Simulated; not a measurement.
# C2H4FNaSi at 2 levels of theory: results, times and hardware

C2H4FNaSi (SMILES F[SiH]1C[CH]1[Na]) has 9 atoms, and is taken here as neutral and with spin multiplicity 1. A run at the r²SCAN-D4/def2-SVP level (95 basis functions) finished in 1.6 s, on 2 threads of an Intel Xeon at 2.7 GHz. Every run below took under ten seconds.

Neighbour distances include: Si–F 1.63 Å, Si–C 1.85 to 1.87 Å, Na–C 2.31 Å, C–C 1.56 Å. Single points, run with an electronic-structure code. Each run used 2 threads of an Intel Xeon at 2.7 GHz.
- r²SCAN-D4 (def2-SVP, 95 functions; no search from other starts): 1.6 s; energy −629.79614 hartree
- HF (STO-3G, 37 functions): 0.31 s; energy −620.53627 hartree

No ratio is drawn from the two times, since the runs differ in settings.

The r²SCAN-D4/def2-SVP run was launched with `dft run input.yaml --threads 2 --pin off --max-ram 4350MiB --events-out events.jsonl --progress --plain --runs-dir runs`.

Times are wall-clock times, each measured once on a host shared with other jobs, which makes it rough. The program was a development build of December 2026, and later builds may differ in speed. Unless noted, its times include a search for a lower state from other starts. The results hold for the settings shown, and need not be converged.
